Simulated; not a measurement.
C3H8BF at 8 levels of theory: results, times and hardware

C3H8BF (SMILES CBCCF) has 13 atoms, and is taken here as neutral and with spin multiplicity 1. A run at the CCSD(T)/def2-TZVPP level (267 basis functions) took 99 s, on 4 threads of an Intel Xeon at 2.8 GHz.

Neighbour distances include: C–F 1.39 Å, C–C 1.50 Å, B–C 1.56 Å, C–H 1.09 to 1.10 Å. Single points, computed with an electronic-structure code. Each run used 4 threads of an Intel Xeon at 2.8 GHz.

Method     Basis                       Energy (hartree)  Correlation energy (hartree)  HOMO–LUMO gap (eV)  Dipole (D)  Wall time  Notes
PBE-D4     def2-TZVPP (267 functions)  −243.60963        –                             5.27                1.77        2.1 s      also forces
r²SCAN-D4  def2-TZVPP (267 functions)  −243.78072        –                             6.01                1.85        3.2 s      also forces
PBE0-D4    def2-TZVPP (267 functions)  −243.64023        –                             7.81                –           2.0 s
ωB97M-V    def2-TZVPP (267 functions)  −243.80318        –                             12.08               1.89        7.5 s      also forces
ωB97X-V    def2-TZVPP (267 functions)  −243.84424        –                             12.48               –           5.5 s
B2PLYP     def2-TZVPP (267 functions)  −243.71821        –                             –                   –           4.2 s      5 frozen orbitals
MP2        def2-QZVPP (525 functions)  −243.42402        −0.93600                      –                   –           19 s       5 frozen orbitals
CCSD(T)    def2-TZVPP (267 functions)  −243.42955        −0.95278                      –                   –           99 s       5 frozen orbitals

On like hardware and at like settings, r²SCAN-D4/def2-TZVPP took about 1.6 times as long as PBE-D4/def2-TZVPP, and ωB97M-V/def2-TZVPP about 3.7 times. No ratio to PBE-D4/def2-TZVPP is drawn for the other higher levels, since the runs differ in settings.

The CCSD(T)/def2-TZVPP run was launched with:
    dft run in.yaml --threads 4 --pin off --events-out ev --progress --plain --max-ram 10444MiB

Each time is the wall time of a single run on a shared host, where other jobs can slow it. The times of the program are those of a development build of December 2026. Unless noted, its times include a search for a lower state from other starts. Results belong to these settings; their convergence is not shown here.
